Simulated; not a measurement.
# SiH4OClF at 2 levels of theory: results, times and hardware

SiH4OClF has 8 atoms, and is taken here as neutral and with spin multiplicity 1. A geometry optimisation at the r²SCAN-D4/def2-SVP level (84 basis functions) finished in 21 s, on 2 threads of an Intel Xeon Platinum 8488C (Sapphire Rapids). Every run below took under a minute.

Neighbour distances at the start include: Si–Cl 2.12 Å, Si–O 1.66 Å, Si–H 1.47 to 1.48 Å, F–H 0.93 Å. No bond of normal length joins SiH3OCl and HF, which come within 2.57 Å. Geometry optimisation, computed with an electronic-structure code. Settings: def2-SVP (84 functions). r²SCAN-D4 took 21 s on 2 threads of an Intel Xeon Platinum 8488C (Sapphire Rapids). Result: energy −926.73955 hartree, dipole 2.02 D.

Neighbour distances at the start include: Si–Cl 2.09 Å, Si–O 1.66 Å, Si–H 1.48 to 1.49 Å, F–H 0.94 Å. No bond of normal length joins SiH3OCl and HF, which come within 1.86 Å. Geometry optimisation, run with an electronic-structure code. Settings: 6-31G* (76 functions). revPBE-D4 took 44 s on 1 thread of an Arm Neoverse V2. Result: energy −927.00037 hartree, dipole 3.62 D.

The r²SCAN-D4/def2-SVP run was launched with `dft run input.yaml --threads 2 --pin off --max-ram 3072MiB --backend cpu --events-out ev --progress --plain --runs-dir out`.

Each time is the wall time of a single run on a host shared with other jobs, which makes it rough. The times of the program are those of a development build of December 2026. Unless noted, its times include a search for a lower state from other starts. Results belong to these settings; their convergence is not shown here.
